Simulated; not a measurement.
# The cost of calculations on Cr2S3

Cr2S3 has 5 atoms, and is taken here as neutral and with spin multiplicity 1. A run at the RPA@PBE/def2-TZVP level (201 basis functions) needed 24 s, on 4 threads of an AMD EPYC 7R43 (Zen 3), building on an earlier run. Every run below took under a minute.

Neighbour distances: Cr–Cr 1.62 Å, Cr–S 2.25 to 2.43 Å, S–S 2.08 Å. Single points, computed with an electronic-structure code. Settings: def2-TZVP (201 functions); no search from other starts; started from an earlier run. Hardware for each run: 4 threads of an AMD EPYC 7R43 (Zen 3).

| Method | Energy (hartree) | Correlation energy (hartree) | HOMO–LUMO gap (eV) | Dipole (D) | Wall time | Notes |
| --- | --- | --- | --- | --- | --- | --- |
| PBE-D4 | −3282.74460 | – | 1.28 | 1.78 | 6.0 s | also forces |
| r²SCAN-D4 | −3283.51550 | – | 1.32 | – | 9.5 s |  |
| HF | −3278.87724 | – | 9.60 | – | 33 s |  |
| PBE0-D4 | −3282.72065 | – | 2.99 | – | 12 s |  |
| r²SCAN0-D4 | −3283.31002 | – | 3.02 | – | 15 s |  |
| ωB97X-V | −3283.05760 | – | 7.28 | – | 52 s |  |
| RPA@PBE | −3281.18234 | −2.57708 | – | – | 24 s | 25 frozen orbitals |

No ratio to PBE-D4 is drawn for the higher levels, since the runs differ in settings.

The RPA@PBE run was launched with `dft run in.yaml --threads 4 --pin off --events-out ev --progress --plain --max-ram 4787MiB`.

Each time is the wall time of a single run on a shared host, where other jobs can slow it. The times of the program are those of a development build of December 2026. The results hold for the settings shown, and need not be converged.
